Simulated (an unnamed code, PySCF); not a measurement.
# The cost of calculations on C2H5NOSi

C2H5NOSi (SMILES C[SiH](O)C#N) has 10 atoms, and is taken here as neutral and with spin multiplicity 1. A run at the MP2/def2-TZVPP level (236 basis functions) finished in 7.2 s in the unnamed code, on 2 threads of an Intel Xeon at 2.7 GHz.

Neighbour distances include: Si–O 1.66 Å, Si–C 1.85 to 1.87 Å, C–N 1.16 Å, Si–H 1.49 Å. NMR calculations, run with PySCF 2.14.0 (with in-house routines). Settings: pcSseg-2 (257 functions); density fitting. Each run used 1 thread of an Arm Neoverse V1.

| Method | Mean C shielding (ppm) | Mean H shielding (ppm) | HOMO–LUMO gap (eV) |
| --- | --- | --- | --- |
| KT2 | 123.9 | 29.62 | 6.12 |
| PBE | 116.5 | 29.63 | 6.07 |
| B3LYP | 115.3 | 29.86 | 8.02 |
| PBE0 | 119.3 | 29.70 | 8.48 |
| ωB97X-D | 119.2 | 29.82 | 12.19 |

Another geometry was used too. Neighbour distances include: Si–O 1.66 Å, Si–C 1.87 to 1.88 Å, C–N 1.16 Å, Si–H 1.48 Å. Single points, computed with the unnamed code. Each run used 2 threads of an Intel Xeon at 2.7 GHz.

| Method | Basis | Energy (hartree) | Correlation energy (hartree) | Wall time | Notes |
| --- | --- | --- | --- | --- | --- |
| MP2 | def2-TZVPP (236 functions) | −497.93211 | −0.87266 | 7.2 s | 9 frozen orbitals |
| CCSD(T) | def2-SVP (99 functions) | −497.46236 | −0.76333 | 7.5 s | 9 frozen orbitals |

No ratio is drawn from the two times, since the runs differ in settings.

Another geometry was used too. Neighbour distances include: Si–O 1.62 Å, Si–C 1.88 to 1.90 Å, C–N 1.15 Å, Si–H 1.45 Å. Single point, computed with the unnamed code. Settings: def2-SVP (99 functions); no search from other starts. r²SCAN-D4 took 1.3 s on 2 threads of an Intel Xeon at 2.7 GHz. Result: energy −498.33698 hartree.

The MP2/def2-TZVPP run was launched with `dft run input.yaml --threads 2 --pin off --max-ram 4350MiB --events-out events.jsonl --progress --plain --runs-dir runs`.

Each time is the wall time of a single run on a shared host, where other jobs can slow it. The unnamed code was a development build of December 2026, and later builds may differ in speed. Unless noted, its times include a search for a lower state from other starts. Results belong to these settings; their convergence is not shown here.
